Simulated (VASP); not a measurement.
# Timings for InH2OCl: PBE and PBE0

The system is InH2OCl in a periodic box. A run at the PBE0-D4 level (5 atoms, 1×1×1 k mesh) finished in 11 min in VASP, with 1 MPI rank on an AMD EPYC 7R43 (Zen 3).

Cell: 5 atoms, edges of 13.000, 13.000 and 11.000 Å, angles of 90°. Single points with forces and stress, run with VASP 6.6.1. Settings: plane waves to 520 eV with PAW (Cl, H, In_d, O); a 1×1×1 k mesh; no spin polarisation. Each run used 1 MPI rank on an AMD EPYC 7R43 (Zen 3).

| Method | Gap (eV) | Largest force (eV/Å) | Wall time | Notes |
| --- | --- | --- | --- | --- |
| PBE | 4.89 | 0.678 | 5.0 min |  |
| PBE0-D4 | 7.14 | 0.110 | 11 min | PRECFOCK = Fast; also fields on a grid |

No cost ratio is given, since the runs differ in settings. The gap is 2.25 eV wider with PBE0-D4 than with PBE. The time of PBE0-D4 includes a first step with PBE, which took 3.7 min.

Each step of the PBE0-D4 run was launched with `mpirun -np 1 vasp_gam > vasp.out`.

Times are wall-clock times, each measured once on a shared host, where other jobs can slow it. Gaps lie between the cell's highest filled and lowest empty level on the k mesh. The results hold for the settings shown, and need not be converged.
